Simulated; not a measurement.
# What PBE and CCSD(T) cost for MgSi2H5

MgSi2H5 (SMILES [MgH][SiH+][SiH3]) has 8 atoms, and is taken here with a charge of +1 and with spin multiplicity 1. A run at the CCSD(T)/def2-TZVPP level (186 basis functions) finished in 57 s, on 2 threads of an Intel Xeon Platinum 8259CL (Cascade Lake).

Neighbour distances: Si–Si 2.36 Å, Mg–Si 2.72 Å, Si–H 1.48 to 1.50 Å, Mg–H 1.67 Å. Single points, run with an electronic-structure code. Settings: def2-TZVPP (186 functions). Each one ran with 2 threads of an Intel Xeon Platinum 8259CL (Cascade Lake).

| Method | Energy (hartree) | Correlation energy (hartree) | HOMO–LUMO gap (eV) | Wall time | Notes |
| --- | --- | --- | --- | --- | --- |
| PBE-D4 | −781.33108 | – | – | 3.4 s |  |
| r²SCAN-D4 | −781.67256 | – | – | 6.0 s |  |
| B3LYP-D4 | −781.83987 | – | – | 4.5 s |  |
| PBE0-D4 | −781.40897 | – | 3.01 | 4.8 s |  |
| ωB97M-V | −781.68842 | – | – | 14 s |  |
| CCSD(T) | −780.60182 | −0.48837 | – | 57 s | 11 frozen orbitals |

With matching settings and hardware, r²SCAN-D4 took about 1.8 times as long as PBE-D4, ωB97M-V about 4.0 times and CCSD(T) about 17 times.

The CCSD(T) run was launched with `dft run in.yaml --threads 2 --pin off --events-out ev --progress --plain --max-ram 4352MiB`.

Times are wall-clock times, each measured once on a shared host, where other jobs can slow it. The program was a development build of December 2026, and later builds may differ in speed. Unless noted, its times include a search for a lower state from other starts. Results belong to these settings; their convergence is not shown here.
